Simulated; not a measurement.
What PBE and r²SCAN cost for ZrAu2Zn

The system is a crystal of composition ZrAu2Zn. A relaxation of cell and atoms at the r²SCAN level (4 atoms, 12×12×12 k mesh) finished in 1.8 min, on 1 thread of an Arm Neoverse V2. Every run below took under five minutes.

Starting cell: 4 atoms, space group Fm-3m, edges of 4.688 Å, angles of 60°, 18.21 Å³ per atom. Relaxations of cell and atoms, run with an electronic-structure code. Settings: a 12×12×12 k mesh; no spin polarisation. Each run used 1 thread of an Arm Neoverse V2.

Method  Basis        Relaxed volume (Å³/atom)  Gap (eV)  Wall time
PBE     PAW, 420 eV  18.18                     none      44 s
r²SCAN  PAW, 500 eV  17.78                     none      1.8 min

No cost ratio is given, since the runs differ in settings.

The r²SCAN run was launched with:
    dft run input.yaml --threads 1 --pin off --max-ram 2560MiB --backend cpu --events-out ev --progress --plain --runs-dir out

Each time is the wall time of a single run on a host shared with other jobs, which makes it rough. The times of the program are those of a development build of December 2026. The results hold for the settings shown, and need not be converged.
